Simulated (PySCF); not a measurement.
# C7H9N at 2 levels of theory: results, times and hardware

C7H9N (SMILES [H]N=C(C#C)C(C)C=C) has 17 atoms, and is taken here as neutral and with spin multiplicity 1. An NMR calculation at the PBE0/pcSseg-1 level (181 basis functions) took 20 s in PySCF, on 1 thread of an Arm Neoverse V2. Every run below took under a minute.

Neighbour distances: C–N 1.26 Å, C–C 1.20 to 1.53 Å, N–H 1.02 Å, C–H 1.05 to 1.10 Å. NMR calculations with field gradients, run with PySCF 2.14.0 (with in-house routines). Settings: density fitting. Hardware for each run: 1 thread of an Arm Neoverse V2.

| Method | Basis | Mean C shielding (ppm) | Mean H shielding (ppm) | HOMO–LUMO gap (eV) | Wall time | Notes |
| --- | --- | --- | --- | --- | --- | --- |
| LDA | 6-31G-J (132 functions) | 91.1 | 27.84 | 3.64 | 22 s | also a triplet excitation |
| PBE0 | pcSseg-1 (181 functions) | 89.2 | 27.36 | 6.54 | 20 s |  |

No ratio is drawn from the two times, since the runs differ in settings.

Times are wall-clock times, each measured once on a host shared with other jobs, which makes it rough. Results belong to these settings; their convergence is not shown here.
